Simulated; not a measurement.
# InGaP2 at 9 levels of theory: results, times and hardware

InGaP2 has 4 atoms, and is taken here as neutral and with spin multiplicity 1. A run at the CCSD(T)/def2-TZVPP level (182 basis functions) finished in 48 s, on 4 threads of an Arm Neoverse V1, building on an earlier run.

Neighbour distances: In–P 2.80 Å, Ga–P 2.56 Å, P–P 2.09 Å. Single points, computed with an electronic-structure code. Settings: no search from other starts. Each one ran with 4 threads of an Arm Neoverse V1.

| Method | Basis | Energy (hartree) | Correlation energy (hartree) | HOMO–LUMO gap (eV) | Dipole (D) | Wall time | Notes |
| --- | --- | --- | --- | --- | --- | --- | --- |
| PBE-D4 | def2-TZVP (172 functions) | −2797.19711 | – | 1.29 | 1.35 | 1.9 s | core potential; started from an earlier run; also forces |
| r²SCAN-D4 | def2-TZVP (172 functions) | −2797.78356 | – | 1.48 | – | 4.0 s | core potential; started from an earlier run |
| HF | STO-3G (63 functions) | −8257.48086 | – | 9.21 | – | 1.1 s |  |
| LC-ωPBE | def2-TZVP (172 functions) | −2797.28701 | – | 7.22 | – | 2.5 s | core potential; started from an earlier run |
| PBE0-D4 | def2-TZVP (172 functions) | −2797.27286 | – | 2.92 | – | 2.9 s | core potential; started from an earlier run |
| B2PLYP | def2-TZVP (172 functions) | −2796.95557 | – | – | – | 5.5 s | 23 frozen orbitals; core potential; started from an earlier run |
| MP2 | def2-TZVP (172 functions) | −2794.76911 | −0.77223 | – | – | 2.7 s | 23 frozen orbitals; core potential; started from an earlier run |
| RPA@PBE | def2-TZVP (172 functions) | −2795.08385 | −1.15529 | – | – | 4.0 s | 23 frozen orbitals; core potential; started from an earlier run |
| CCSD(T) | def2-TZVPP (182 functions) | −2794.81483 | −0.81789 | – | – | 48 s | 23 frozen orbitals; core potential; started from an earlier run |

No ratio to PBE-D4/def2-TZVP is drawn for the higher levels, since the runs differ in settings.

The CCSD(T)/def2-TZVPP run was launched with `dft run in.yaml --threads 4 --pin off --events-out ev --progress --plain --max-ram 4787MiB`.

Each time is the wall time of a single run on a shared host, where other jobs can slow it. The times of the program are those of a development build of December 2026. The results hold for the settings shown, and need not be converged.
